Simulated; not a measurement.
# Timings for RuRh: PBE and r²SCAN

The system is a crystal of composition RuRh. A run at the r²SCAN level (2 atoms, 20×20×14 k mesh) took 2.0 min, on 1 thread of an AMD EPYC (Zen 3). Every run below took under five minutes.

Cell: 2 atoms, space group P4/mmm, edges of 2.687, 2.687 and 3.851 Å, angles of 90°, 13.90 Å³ per atom. Single points with forces, stress, bands on a path, DOS, Bader charges, populations and fields on a grid, run with an electronic-structure code. Settings: a 20×20×14 k mesh; no spin polarisation. Each run used 1 thread of an AMD EPYC (Zen 3).

| Method | Basis | Gap (eV) | Pressure (GPa) | Wall time |
| --- | --- | --- | --- | --- |
| PBE | PAW, 420 eV | none | 0.0 | 76 s |
| r²SCAN | PAW, 500 eV | none | −6.4 | 2.0 min |

No ratio is drawn from the two times, since the runs differ in settings.

The r²SCAN run was launched with `dft run input.yaml --threads 1 --pin off --max-ram 2560MiB --backend cpu --events-out ev --progress --plain --runs-dir out`.

Each time is the wall time of a single run on a shared host, where other jobs can slow it. The times of the program are those of a development build of December 2026. Results belong to these settings; their convergence is not shown here.
